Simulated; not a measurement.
# HfS4: results and run times by method

The system is a crystal of composition HfS4. A run at the r²SCAN level (5 atoms, 12×12×4 k mesh) finished in 28 s, on 1 thread of an Intel Xeon 6975P-C (Granite Rapids).

Starting cell: 5 atoms, space group P-3m1, edges of 3.630, 3.630 and 9.500 Å, angles of 90°, 90° and 120°, 21.68 Å³ per atom. Relaxation of cell and atoms, computed with an electronic-structure code. Settings: plane waves to 420 eV with PAW; a 5×5×2 k mesh; no spin polarisation. PBE took 11 s on 1 thread of an Intel Xeon 6975P-C (Granite Rapids). Result: relaxed volume 25.46 Å³/atom, no gap.

Another cell: 5 atoms, space group P-3m1, edges of 3.567, 3.567 and 12.428 Å, angles of 90°, 90° and 120°, 27.39 Å³ per atom. Single point with forces and stress, run with an electronic-structure code. Settings: plane waves to 500 eV with PAW; a 12×12×4 k mesh; no spin polarisation. r²SCAN took 28 s on 1 thread of an Intel Xeon 6975P-C (Granite Rapids). Result: no gap, pressure −1.1 GPa, largest force 0.402 eV/Å.

The r²SCAN run was launched with `dft run input.yaml --threads 1 --pin off --max-ram 2560MiB --backend cpu --events-out ev --progress --plain --runs-dir out`.

Each time is the wall time of a single run on a shared host, where other jobs can slow it. The program was a development build of December 2026, and later builds may differ in speed. Results belong to these settings; their convergence is not shown here.
